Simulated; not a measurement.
# NaSi2OCl2: results and run times by method

NaSi2OCl2 has 6 atoms, and is taken here as neutral and with spin multiplicity 2. A run at the r²SCAN-D4/def2-SVP level (101 basis functions) finished in 6.3 s, on 2 threads of an Arm Neoverse V1.

Neighbour distances include: Si–Cl 2.09 to 2.24 Å, Na–Cl 2.48 Å, Si–Si 2.33 Å, Na–Si 2.94 to 3.15 Å. Single points, computed with an electronic-structure code. Settings: unrestricted. Each one ran with 2 threads of an Arm Neoverse V1.
- r²SCAN-D4 (def2-SVP, 101 functions; no search from other starts): 6.3 s; energy −1736.27134 hartree
- HF (STO-3G, 50 functions): 1.1 s; energy −1714.21474 hartree

No ratio is drawn from the two times, since the runs differ in settings.

The r²SCAN-D4/def2-SVP run was launched with `dft run input.yaml --threads 2 --pin off --max-ram 4350MiB --events-out events.jsonl --progress --plain --runs-dir runs`.

Times are wall-clock times, each measured once on a shared host, where other jobs can slow it. The times of the program are those of a development build of December 2026. Unless noted, its times include a search for a lower state from other starts. The results hold for the settings shown, and need not be converged.
